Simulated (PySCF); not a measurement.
# LuN4H8: results and run times by method

LuN4H8 has 13 atoms, and is taken here with a charge of −1 and with spin multiplicity 1. A run at the TPSS level (129 basis functions) finished in 13 s in PySCF, on 2 threads of an Arm Neoverse V2, building on an earlier run. Every run below took under a minute.

Neighbour distances: Lu–N 2.20 Å, N–H 1.02 Å. Single points with forces, run with PySCF 2.14.0. Settings: Lu lcecp-1-SVP with ECP60, N def2-SVP, H def2-SVP (129 functions); density fitting; 14 f electrons in the core, outside the multiplicity; started from an earlier run. Hardware for each run: 2 threads of an Arm Neoverse V2.
- revPBE: 8.1 s; energy −263.76315 hartree, HOMO–LUMO gap 3.45 eV
- TPSS: 13 s; energy −263.82661 hartree, HOMO–LUMO gap 3.71 eV

No ratio is drawn from the two times, because of a start from an earlier run. The highest filled level lies above zero in at least one run, where the extra charge is then held only by the finite basis.

The TPSS run was launched with `OMP_NUM_THREADS=2 python run.py`.

Times are wall-clock times, each measured once on a host shared with other jobs, which makes it rough. The results hold for the settings shown, and need not be converged.
